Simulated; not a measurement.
# C8H21AlOSi at 10 levels of theory: results, times and hardware

C8H21AlOSi has 32 atoms, and is taken here as neutral and with spin multiplicity 1. A run at the CCSD(T)/def2-TZVP level (460 basis functions) finished in 36 s, on one NVIDIA H100 GPU and 4 threads of an AMD EPYC 7R13 (Zen 3). Every run below took under a minute.

Neighbour distances include: Si–O 1.64 Å, Al–O 1.71 Å, Al–C 1.96 to 1.97 Å, C–C 1.52 to 1.54 Å. Single points, computed with an electronic-structure code. Each run used one NVIDIA H100 GPU and 4 threads of an AMD EPYC 7R13 (Zen 3).

| Method | Basis | Energy (hartree) | Dipole (D) | Wall time | Notes |
| --- | --- | --- | --- | --- | --- |
| LDA | def2-TZVPP | −919.14155 | 1.49 | 3.7 s | also forces |
| PBE-D4 | def2-TZVPP | −924.11822 | 1.50 | 5.1 s | also forces |
| B97M-V | def2-TZVPP | −924.78831 | 1.63 | 7.0 s | also forces |
| r²SCAN-D4 | def2-TZVPP | −924.64387 | 1.49 | 7.0 s | also forces |
| B3LYP-D4 | def2-TZVPP | −925.03671 | 1.43 | 4.9 s | also forces |
| PBE0-D4 | def2-TZVPP | −924.23446 | 1.46 | 4.4 s | also forces |
| ωB97M-V | def2-TZVPP | −924.67750 | 1.45 | 7.6 s | also forces |
| B2PLYP | def2-TZVPP | −924.32865 | – | 5.7 s |  |
| MP2 | def2-TZVPP | −923.02616 | – | 5.9 s |  |
| CCSD(T) | def2-TZVP (460 functions) | −923.15707 | – | 36 s |  |

No ratio to PBE-D4/def2-TZVPP is drawn for the higher levels, because of different settings or a GPU on a shared host.

Each time is the wall time of a single run on a shared host, where other jobs can slow it. Other jobs may have used the GPU too. The times of the program are those of a development build of December 2026. Unless noted, its times include a search for a lower state from other starts. The results hold for the settings shown, and need not be converged.
